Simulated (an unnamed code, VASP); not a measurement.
# AuSnBr3: PBEsol and r²SCAN

The system is a crystal of composition AuSnBr3. A relaxation of cell and atoms at the r²SCAN+rVV10 level (10 atoms, 4×4×4 k mesh) needed 7.3 min in the unnamed code, on 4 threads of an Arm Neoverse V1.

Starting cell: 10 atoms, space group R-3, edges of 7.722 Å, angles of 55.9°, 29.48 Å³ per atom. Relaxation of cell and atoms, run with the unnamed code. Further output: fields on a grid. Settings: plane waves to 500 eV with PAW; a 4×4×4 k mesh; no spin polarisation. r²SCAN+rVV10 took 7.3 min on 4 threads of an Arm Neoverse V1. Result: relaxed volume 30.41 Å³/atom, gap 1.85 eV.

The cell is the same as at the start above. Single point with forces, stress and fields on a grid, run with VASP 6.6.1. Settings: plane waves to 500 eV with PAW (Au, Br, Sn_d); a 4×4×4 k mesh; no spin polarisation; PBEsol. Result: gap 1.00 eV, pressure 0.0 GPa, largest force 0.011 eV/Å.

The r²SCAN+rVV10 run was launched with `dft run input.yaml --threads 4 --pin off --max-ram 4608MiB --backend cpu --events-out ev --progress --plain --runs-dir out`.

Times are wall-clock times, each measured once on a host shared with other jobs, which makes it rough. The unnamed code was a development build of December 2026, and later builds may differ in speed. Gaps are read on the k mesh, which can miss the band edges. The results hold for the settings shown, and need not be converged.
